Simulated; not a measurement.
# What PBE and r²SCAN cost for BaNb7O9

The system is a crystal of composition BaNb7O9. A relaxation of cell and atoms at the r²SCAN level (17 atoms, 8×8×4 k mesh) needed 12 min, on 1 thread of an Arm Neoverse V1.

Starting cell: 17 atoms, space group P4/mmm, edges of 4.213, 4.213 and 12.526 Å, angles of 90°, 13.08 Å³ per atom. Relaxations of cell and atoms, run with an electronic-structure code. Settings: an 8×8×4 k mesh; no spin polarisation.
- PBE (plane waves to 420 eV with PAW): 3.7 min on 1 thread of an Arm Neoverse V2; relaxed volume 13.10 Å³/atom, no gap
- r²SCAN (plane waves to 500 eV with PAW): 12 min on 1 thread of an Arm Neoverse V1; relaxed volume 12.92 Å³/atom, no gap

No ratio is drawn from the two times, since the runs differ in hardware and settings.

The r²SCAN run was launched with `dft run input.yaml --threads 1 --pin off --max-ram 2560MiB --backend cpu --events-out ev --progress --plain --runs-dir out`.

Each time is the wall time of a single run on a shared host, where other jobs can slow it. The program was a development build of December 2026, and later builds may differ in speed. Results belong to these settings; their convergence is not shown here.
